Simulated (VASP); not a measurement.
# Timings for Ba2ScIrSn6: PBE and PBE0

The system is a periodic cell of composition Ba2ScIrSn6. A run at the PBE0 level (10 atoms, 2×2×2 k mesh) took 5.2 min in VASP, with 4 MPI ranks on an Intel Xeon Platinum 8488C (Sapphire Rapids).

Cell: 10 atoms, edges of 7.051 Å, angles of 60.5°, 25.05 Å³ per atom. Single points with forces and stress, computed with VASP 6.6.1. Settings: no spin polarisation.

| Method | Basis | k mesh | Gap (eV) | Pressure (GPa) | Largest force (eV/Å) | Wall time | Hardware | Notes |
| --- | --- | --- | --- | --- | --- | --- | --- | --- |
| PBE | PAW (Ba_sv, Ir, Sc_sv, Sn_d), 500 eV | 5×5×5 | none | 33.7 | 9.763 | 6.8 min | 1 MPI rank, AMD EPYC (Zen 5) |  |
| PBE0 | PAW (Ba_sv, Ir, Sc_sv, Sn_d), 400 eV | 2×2×2 | none | 31.9 | 9.688 | 5.2 min | 4 MPI ranks, Intel Xeon Platinum 8488C (Sapphire Rapids) | PRECFOCK = Fast |

No cost ratio is given, since the runs differ in hardware and settings. The forces show that the atoms are well away from equilibrium. The time of PBE0 includes a first step with PBE, which took 17 s.

Each step of the PBE0 run was launched with `mpirun -np 4 vasp_std > vasp.out`.

Each time is the wall time of a single run on a host shared with other jobs, which makes it rough. The 2×2×2 mesh is coarse, and a denser one would cost more. Results belong to these settings; their convergence is not shown here.
